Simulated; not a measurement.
# What LDA and CCSD(T) cost for CH2F4Ge

CH2F4Ge (SMILES [F][GeH2][C](F)(F)F) has 8 atoms, and is taken here as neutral and with spin multiplicity 1. A run at the CCSD(T)/def2-TZVPP level (231 basis functions) needed 4.4 min, on 4 threads of an Arm Neoverse V1. Every run below took under five minutes.

Neighbour distances: Ge–F 1.73 Å, Ge–C 2.01 Å, C–F 1.34 to 1.35 Å, Ge–H 1.53 Å. Single points, computed with an electronic-structure code. Hardware for each run: 4 threads of an Arm Neoverse V1.

| Method | Basis | Energy (hartree) | Correlation energy (hartree) | HOMO–LUMO gap (eV) | Dipole (D) | Wall time | Notes |
| --- | --- | --- | --- | --- | --- | --- | --- |
| LDA | def2-TZVPP (231 functions) | −2509.87631 | – | 6.40 | – | 1.1 s |  |
| BLYP-D4 | def2-TZVPP (231 functions) | −2515.93575 | – | 6.57 | – | 1.9 s |  |
| B97M-V | def2-TZVPP (231 functions) | −2515.37927 | – | 7.23 | – | 7.0 s |  |
| r²SCAN-D4 | def2-TZVPP (231 functions) | −2515.72250 | – | 7.23 | 2.26 | 4.3 s | also forces |
| HSE06-D4 | def2-TZVPP (231 functions) | −2515.21247 | – | 8.24 | – | 3.2 s |  |
| LC-ωPBE | def2-TZVPP (231 functions) | −2515.40166 | – | 14.02 | – | 2.2 s |  |
| PBE0-D4 | def2-TZVPP (231 functions) | −2515.22987 | – | 9.02 | – | 2.8 s |  |
| PBE-QIDH | def2-TZVPP (231 functions) | −2514.84578 | – | – | – | 5.5 s | 14 frozen orbitals |
| MP2 | def2-QZVPP (434 functions) | −2514.21735 | −1.77533 | – | – | 20 s | 14 frozen orbitals |
| RPA@PBE | def2-TZVPP (231 functions) | −2514.39922 | −2.11847 | – | – | 4.9 s | 14 frozen orbitals |
| CCSD(T) | def2-TZVPP (231 functions) | −2513.83843 | −1.45809 | – | – | 4.4 min | 14 frozen orbitals |

At the same numerical settings on the same kind of machine, PBE-QIDH/def2-TZVPP took about 4.8 times as long as LDA/def2-TZVPP, RPA@PBE/def2-TZVPP about 4.2 times and CCSD(T)/def2-TZVPP about 230 times. No ratio to LDA/def2-TZVPP is drawn for r²SCAN-D4/def2-TZVPP or MP2/def2-QZVPP, since the runs differ in settings.

The CCSD(T)/def2-TZVPP run was launched with `dft run in.yaml --threads 4 --pin off --events-out ev --progress --plain --max-ram 10444MiB`.

Times are wall-clock times, each measured once on a host shared with other jobs, which makes it rough. The times of the program are those of a development build of December 2026. Unless noted, its times include a search for a lower state from other starts. The results hold for the settings shown, and need not be converged.
